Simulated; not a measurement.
Timings for GaBNH4: HF and r²SCAN

GaBNH4 has 7 atoms, and is taken here with a charge of +1 and with spin multiplicity 1. A run at the r²SCAN-D4/def2-SVP level (80 basis functions) finished in 2.3 s, on 1 thread of an Arm Neoverse V2. Every run below took under ten seconds.

Neighbour distances: B–N 1.44 Å, N–H 1.02 Å, B–H 1.17 Å. No bond of normal length joins BNH4 and Ga, which come within 2.47 Å. Single points, computed with an electronic-structure code. Hardware for each run: 1 thread of an Arm Neoverse V2.

Method     Basis                    Energy (hartree)  Wall time  Notes
r²SCAN-D4  def2-SVP (80 functions)  −2006.26905       2.3 s      no search from other starts
HF         STO-3G (32 functions)    −1981.13562       0.83 s

No cost ratio is given, since the runs differ in settings.

The r²SCAN-D4/def2-SVP run was launched with:
    dft run input.yaml --threads 1 --pin off --max-ram 2610MiB --events-out events.jsonl --progress --plain --runs-dir runs

Each time is the wall time of a single run on a host shared with other jobs, which makes it rough. The times of the program are those of a development build of December 2026. Unless noted, its times include a search for a lower state from other starts. Results belong to these settings; their convergence is not shown here.
